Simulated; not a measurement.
# Hf7N at 2 levels of theory: results, times and hardware

The system is a crystal of composition Hf7N. A run at the r²SCAN level (8 atoms, 12×12×2 k mesh) took 88 s, on 1 thread of an AMD EPYC 7R43 (Zen 3). Every run below took under five minutes.

Cell: 8 atoms, space group P-3m1, edges of 3.203, 3.203 and 18.049 Å, angles of 90°, 90° and 120°, 20.04 Å³ per atom. Single points with forces and stress, computed with an electronic-structure code. Settings: no spin polarisation. Each one ran with 1 thread of an AMD EPYC 7R43 (Zen 3).

| Method | Basis | k mesh | Gap (eV) | Pressure (GPa) | Largest force (eV/Å) | Wall time |
| --- | --- | --- | --- | --- | --- | --- |
| PBE | PAW, 420 eV | 6×6×2 | none | 0.1 | 0.085 | 18 s |
| r²SCAN | PAW, 500 eV | 12×12×2 | none | −1.1 | 0.086 | 88 s |

No ratio is drawn from the two times, since the runs differ in settings.

The r²SCAN run was launched with `dft run input.yaml --threads 1 --pin off --max-ram 2560MiB --backend cpu --events-out ev --progress --plain --runs-dir out`.

Times are wall-clock times, each measured once on a host shared with other jobs, which makes it rough. The times of the program are those of a development build of December 2026. The results hold for the settings shown, and need not be converged.
